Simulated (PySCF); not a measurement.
How long does PBE0 take for CH5AlF3NS?

CH5AlF3NS has 12 atoms, and is taken here as neutral and with spin multiplicity 1. An NMR calculation at the PBE0/pcSseg-1 level (158 basis functions) needed 22 s in PySCF, on 1 thread of an Arm Neoverse V1. Every run below took under a minute.

Neighbour distances include: Al–S 2.29 Å, Al–F 2.09 Å, C–S 1.76 Å, Al–N 2.03 Å. NMR calculations with field gradients, computed with PySCF 2.14.0 (with in-house routines). Settings: pcSseg-1 (158 functions); density fitting.

Method   Mean C shielding (ppm)  Mean H shielding (ppm)  HOMO–LUMO gap (eV)  Wall time  Hardware                   Notes
PBE0     40.6                    28.67                   6.80                22 s       1 thread, Arm Neoverse V1  also fields on a grid
ωB97X-D  40.5                    28.82                   10.51               25 s       1 thread, Arm Neoverse V2

No cost ratio is given, since the runs differ in hardware and settings.

Times are wall-clock times, each measured once on a host shared with other jobs, which makes it rough. The results hold for the settings shown, and need not be converged.
